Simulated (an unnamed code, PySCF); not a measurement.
C2H9FSi2 at 13 levels of theory: results, times and hardware

C2H9FSi2 (SMILES C[SiH2][SiH](C)F) has 14 atoms, and is taken here as neutral and with spin multiplicity 1. A run at the CCSD(T)/def2-TZVPP level (303 basis functions) took 4.3 min in the unnamed code, on 4 threads of an AMD EPYC 9R45 (Zen 5).

Neighbour distances include: Si–Si 2.35 Å, Si–F 1.61 Å, Si–C 1.86 to 1.88 Å, Si–H 1.49 Å. Single points, computed with the unnamed code. Each run used 4 threads of an AMD EPYC 9R45 (Zen 5).

Method     Basis                       Energy (hartree)  Correlation energy (hartree)  HOMO–LUMO gap (eV)  Dipole (D)  Wall time  Notes
BLYP-D4    def2-TZVPP (303 functions)  −760.58249        –                             5.65                –           1.2 s
revPBE-D4  def2-TZVPP (303 functions)  −760.47846        –                             5.67                –           1.2 s
B97M-V     def2-TZVPP (303 functions)  −760.45459        –                             6.07                –           4.7 s
r²SCAN-D4  def2-TZVPP (303 functions)  −760.49073        –                             6.19                1.09        2.5 s      also forces
BHLYP-D4   def2-TZVPP (303 functions)  −760.56078        –                             9.61                –           2.0 s
HSE06-D4   def2-TZVPP (303 functions)  −760.17654        –                             6.86                –           3.0 s
PBE0-D4    def2-TZVPP (303 functions)  −760.20009        –                             7.63                –           1.9 s
B2PLYP     def2-TZVPP (303 functions)  −760.25735        –                             –                   –           3.5 s      13 frozen orbitals
MP2        def2-QZVPP (581 functions)  −759.41125        −0.92116                      –                   –           14 s       13 frozen orbitals
RPA@PBE    def2-TZVPP (303 functions)  −759.86731        −1.46873                      –                   –           3.2 s      13 frozen orbitals
CCSD(T)    def2-TZVPP (303 functions)  −759.41115        −0.94793                      –                   –           4.3 min    13 frozen orbitals

On like hardware and at like settings, B2PLYP/def2-TZVPP took about 2.9 times as long as BLYP-D4/def2-TZVPP, RPA@PBE/def2-TZVPP about 2.6 times and CCSD(T)/def2-TZVPP about 210 times. No ratio to BLYP-D4/def2-TZVPP is drawn for r²SCAN-D4/def2-TZVPP or MP2/def2-QZVPP, since the runs differ in settings.

Another geometry was used too. Neighbour distances include: Si–Si 2.31 Å, Si–F 1.63 Å, Si–C 1.90 Å, Si–H 1.47 Å. NMR calculations, run with PySCF 2.14.0 (with in-house routines). Settings: density fitting. Each run used 1 thread of an Intel Xeon Platinum 8488C (Sapphire Rapids).

Method  Basis                     Mean C shielding (ppm)  Mean H shielding (ppm)  HOMO–LUMO gap (eV)  Notes
OPBE    def2-SVP (123 functions)  197.7                   30.03                   5.82                also fields on a grid
PBE0    pcSseg-1 (144 functions)  190.5                   29.99                   7.72                also field gradients

The CCSD(T)/def2-TZVPP run was launched with:
    dft run in.yaml --threads 4 --pin off --events-out ev --progress --plain --max-ram 10444MiB

Times are wall-clock times, each measured once on a host shared with other jobs, which makes it rough. The unnamed code was a development build of December 2026, and later builds may differ in speed. Unless noted, its times include a search for a lower state from other starts. Results belong to these settings; their convergence is not shown here.
